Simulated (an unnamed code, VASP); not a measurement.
# What r²SCAN cost for ZrWSe3

The system is a crystal of composition ZrWSe3. A run at the r²SCAN level (10 atoms, 6×6×6 k mesh) finished in 1.9 min in the unnamed code, on 1 thread of an Arm Neoverse V1.

Starting cell: 10 atoms, space group R-3, edges of 7.247 Å, angles of 53.3°, 22.69 Å³ per atom. Relaxation of cell and atoms, computed with VASP 6.6.1. Settings: plane waves to 500 eV with PAW (Se, W_sv, Zr_sv); a 2×2×2 k mesh; no spin polarisation; PBE. Result: relaxed volume 22.05 Å³/atom, gap 0.05 eV.

Another cell: 10 atoms, space group R-3, edges of 7.118 Å, angles of 53.9°, 21.89 Å³ per atom. Single point with forces and stress, run with the unnamed code. Settings: plane waves to 500 eV with PAW; a 6×6×6 k mesh; no spin polarisation. r²SCAN took 1.9 min on 1 thread of an Arm Neoverse V1. Result: no gap, pressure −1.2 GPa, largest force 0.158 eV/Å.

The r²SCAN run was launched with `dft run input.yaml --threads 1 --pin off --max-ram 2560MiB --backend cpu --events-out ev --progress --plain --runs-dir out`.

Each time is the wall time of a single run on a host shared with other jobs, which makes it rough. The unnamed code was a development build of December 2026, and later builds may differ in speed. Gaps are read on the k mesh, which can miss the band edges. Results belong to these settings; their convergence is not shown here.
